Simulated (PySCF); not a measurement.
What KT3 and PBE0 cost for BPH2F4

BPH2F4 (SMILES F[PH2+][B-](F)(F)F) has 8 atoms, and is taken here as neutral and with spin multiplicity 1. An NMR calculation at the PBE0/pcSseg-1 level (119 basis functions) needed 6.3 s in PySCF, on 1 thread of an Intel Xeon Platinum 8375C (Ice Lake). Every run below took under a minute.

Neighbour distances: P–F 1.60 Å, B–P 2.23 Å, B–F 1.34 to 1.36 Å, P–H 1.42 Å. NMR calculations, computed with PySCF 2.14.0 (with in-house routines). Settings: density fitting. Hardware for each run: 1 thread of an Intel Xeon Platinum 8375C (Ice Lake).

Method  Basis                     Mean H shielding (ppm)  HOMO–LUMO gap (eV)  Wall time  Notes
KT3     pcSseg-2 (251 functions)  24.37                   5.25                32 s
PBE0    pcSseg-1 (119 functions)  23.84                   7.99                6.3 s      continuum solvent, water

No cost ratio is given, since the runs differ in settings.

Each time is the wall time of a single run on a shared host, where other jobs can slow it. The results hold for the settings shown, and need not be converged.
